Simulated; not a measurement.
# C8Hf: results and run times by method

C8Hf has 9 atoms, and is taken here with a charge of −1 and with spin multiplicity 2. A run at the RPA@PBE/def2-TZVPD level (339 basis functions) finished in 55 s, on 4 threads of an Arm Neoverse N1, building on an earlier run. Every run below took under five minutes.

Neighbour distances: Hf–C 2.04 to 2.46 Å, C–C 1.29 to 1.53 Å. Single points, run with an electronic-structure code. Settings: def2-TZVPD (339 functions); unrestricted; no search from other starts; core potential; started from an earlier run. Each run used 4 threads of an Arm Neoverse N1.

| Method | Energy (hartree) | Correlation energy (hartree) | Wall time | Notes |
| --- | --- | --- | --- | --- |
| BLYP-D4 | −352.62084 | – | 31 s |  |
| PBE-D4 | −352.35841 | – | 33 s | also forces |
| r²SCAN-D4 | −352.54043 | – | 99 s |  |
| HSE06-D4 | −352.28473 | – | 50 s |  |
| LC-ωPBE | −352.36945 | – | 71 s |  |
| PBE0-D4 | −352.30057 | – | 2.3 min |  |
| MP2 | −351.56525 | −1.39236 | 3.5 min | 8 frozen orbitals |
| RPA@PBE | −352.32237 | −2.26895 | 55 s | 8 frozen orbitals |

No ratio to PBE-D4 is drawn for the higher levels, since the runs differ in settings. ⟨S²⟩ of the unrestricted determinant reaches 2.53, against 0.75 for a pure spin state.

The RPA@PBE run was launched with `dft run in.yaml --threads 4 --pin off --events-out ev --progress --plain --max-ram 4787MiB`.

Each time is the wall time of a single run on a shared host, where other jobs can slow it. The program was a development build of December 2026, and later builds may differ in speed. Results belong to these settings; their convergence is not shown here.
